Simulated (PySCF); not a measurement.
# Timings for C6H14P: PBE and PBE0

C6H14P (SMILES CC(C)C1C[PH+]1C) has 21 atoms, and is taken here with a charge of +1 and with spin multiplicity 1. An NMR calculation at the PBE0/pcSseg-1 level (196 basis functions) took 23 s in PySCF, on 1 thread of an Intel Xeon 6975P-C (Granite Rapids).

Neighbour distances: C–P 1.79 to 1.81 Å, C–C 1.52 to 1.53 Å, P–H 1.41 Å, C–H 1.10 to 1.11 Å. NMR calculations, run with PySCF 2.14.0 (with in-house routines). Settings: pcSseg-1 (196 functions); density fitting. Each one ran with 1 thread of an Intel Xeon 6975P-C (Granite Rapids).

| Method | Mean C shielding (ppm) | Mean H shielding (ppm) | HOMO–LUMO gap (eV) | Wall time | Notes |
| --- | --- | --- | --- | --- | --- |
| PBE | 157.4 | 29.22 | 6.06 | 32 s |  |
| PBE0 | 163.8 | 29.34 | 8.36 | 23 s | continuum solvent, cyclohexane |

No ratio is drawn from the two times, since the runs differ in settings.

Times are wall-clock times, each measured once on a host shared with other jobs, which makes it rough. The results hold for the settings shown, and need not be converged.
